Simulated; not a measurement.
Cu5Al: results and run times by method

Cu5Al has 6 atoms, and is taken here with a charge of −1 and with spin multiplicity 2. A run at the RPA@PBE/def2-TZVPD level (283 basis functions) took 23 s, on 4 threads of an Intel Xeon Platinum 8488C (Sapphire Rapids), building on an earlier run. Every run below took under a minute.

Neighbour distances: Cu–Cu 2.38 to 2.46 Å, Cu–Al 2.49 Å. Single points, computed with an electronic-structure code. Settings: unrestricted; no search from other starts.

Method      Basis                       Energy (hartree)  Correlation energy (hartree)  Wall time  Hardware                                                Notes
LDA         def2-SVP (173 functions)    −8429.15226       –                             2.4 s      4 threads, Intel Xeon Platinum 8488C (Sapphire Rapids)  started from an earlier run
PBE-D4      def2-SVP (173 functions)    −8442.62626       –                             8.0 s      4 threads, Arm Neoverse V2                              started from an earlier run
B97M-V      def2-SVP (173 functions)    −8442.22878       –                             19 s       4 threads, Intel Xeon Platinum 8488C (Sapphire Rapids)  started from an earlier run
r²SCAN-D4   def2-SVP (173 functions)    −8443.89237       –                             13 s       4 threads, Intel Xeon Platinum 8488C (Sapphire Rapids)  started from an earlier run
HF          STO-3G (99 functions)       −8341.72061       –                             27 s       4 threads, Intel Xeon Platinum 8488C (Sapphire Rapids)
PBE0-D4     def2-SVP (173 functions)    −8442.62087       –                             13 s       4 threads, Intel Xeon Platinum 8488C (Sapphire Rapids)  started from an earlier run
r²SCANh-D4  def2-SVP (173 functions)    −8443.77474       –                             22 s       4 threads, Intel Xeon Platinum 8488C (Sapphire Rapids)  started from an earlier run
RPA@PBE     def2-TZVPD (283 functions)  −8439.28071       −2.96639                      23 s       4 threads, Intel Xeon Platinum 8488C (Sapphire Rapids)  50 frozen orbitals; started from an earlier run

No ratio to PBE-D4/def2-SVP is drawn for the higher levels, since the runs differ in hardware or settings. The highest filled level lies above zero in at least one run, where the extra charge is then held only by the finite basis. ⟨S²⟩ of the unrestricted determinant reaches 7.72, against 0.75 for a pure spin state.

The RPA@PBE/def2-TZVPD run was launched with:
    dft run in.yaml --threads 4 --pin off --events-out ev --progress --plain --max-ram 4787MiB

Each time is the wall time of a single run on a host shared with other jobs, which makes it rough. The program was a development build of December 2026, and later builds may differ in speed. The results hold for the settings shown, and need not be converged.
